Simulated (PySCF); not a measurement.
Timings for C5H12FGaO: KT3 and PBE0

C5H12FGaO (SMILES FCC1CCC[O+]1[GaH3-]) has 20 atoms, and is taken here as neutral and with spin multiplicity 1. An NMR calculation at the PBE0/pcSseg-1 level (220 basis functions) needed 83 s in PySCF, on 1 thread of an Arm Neoverse N1. Every run below took under five minutes.

Neighbour distances include: Ga–O 2.12 Å, C–F 1.37 Å, C–O 1.43 to 1.44 Å, C–C 1.52 to 1.53 Å. NMR calculations, computed with PySCF 2.14.0 (with in-house routines). Settings: pcSseg-1 (220 functions); density fitting. Each one ran with 1 thread of an Arm Neoverse N1.

Method  Mean C shielding (ppm)  Mean H shielding (ppm)  HOMO–LUMO gap (eV)  Wall time  Notes
KT3     124.5                   27.86                   5.79                99 s
PBE0    126.5                   27.79                   7.82                83 s       also field gradients

No cost ratio is given, since the runs differ in settings.

Times are wall-clock times, each measured once on a host shared with other jobs, which makes it rough. Results belong to these settings; their convergence is not shown here.
